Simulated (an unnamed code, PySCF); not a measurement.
# C6H5NS2: results and run times by method

C6H5NS2 (SMILES Nc1cc2sccc2s1) has 14 atoms, and is taken here as neutral and with spin multiplicity 1. A run at the CCSD(T)/def2-SVP level (159 basis functions) needed 55 s in the unnamed code, on 4 threads of an Arm Neoverse V1.

Neighbour distances include: C–S 1.74 to 1.77 Å, C–N 1.39 Å, C–C 1.38 to 1.43 Å, N–H 1.02 Å. Single points, run with the unnamed code. Each run used 4 threads of an Arm Neoverse V1.
- MP2 (def2-TZVPP, 371 functions; 17 frozen orbitals): 17 s; energy −1081.22605 hartree, correlation energy −1.50407 hartree
- CCSD(T) (def2-SVP, 159 functions; 17 frozen orbitals): 55 s; energy −1080.43986 hartree, correlation energy −1.31535 hartree

No ratio is drawn from the two times, since the runs differ in settings.

Another geometry was used too. Neighbour distances include: C–S 1.73 to 1.75 Å, C–N 1.38 Å, C–C 1.36 to 1.41 Å, N–H 1.01 Å. TDDFT calculation with polarisability and fields on a grid, run with PySCF 2.14.0 (with in-house routines). Settings: def2-SVPD (234 functions); density fitting; PBE0 (6 singlets and 2 triplets). Result: lowest singlet excitation 4.24 eV, HOMO–LUMO gap 5.05 eV.

Neighbour distances include: C–S 1.73 to 1.75 Å, C–N 1.38 Å, C–C 1.36 to 1.41 Å, N–H 1.01 Å. Single point, run with the unnamed code. Settings: def2-SVP (159 functions); no search from other starts. r²SCAN-D4 took 2.7 s on 4 threads of an Arm Neoverse V1. Result: energy −1082.10291 hartree.

The CCSD(T)/def2-SVP run was launched with `dft run input.yaml --threads 4 --pin off --max-ram 7830MiB --events-out events.jsonl --progress --plain --runs-dir runs`.

Times are wall-clock times, each measured once on a host shared with other jobs, which makes it rough. The unnamed code was a development build of December 2026, and later builds may differ in speed. Unless noted, its times include a search for a lower state from other starts. The results hold for the settings shown, and need not be converged.
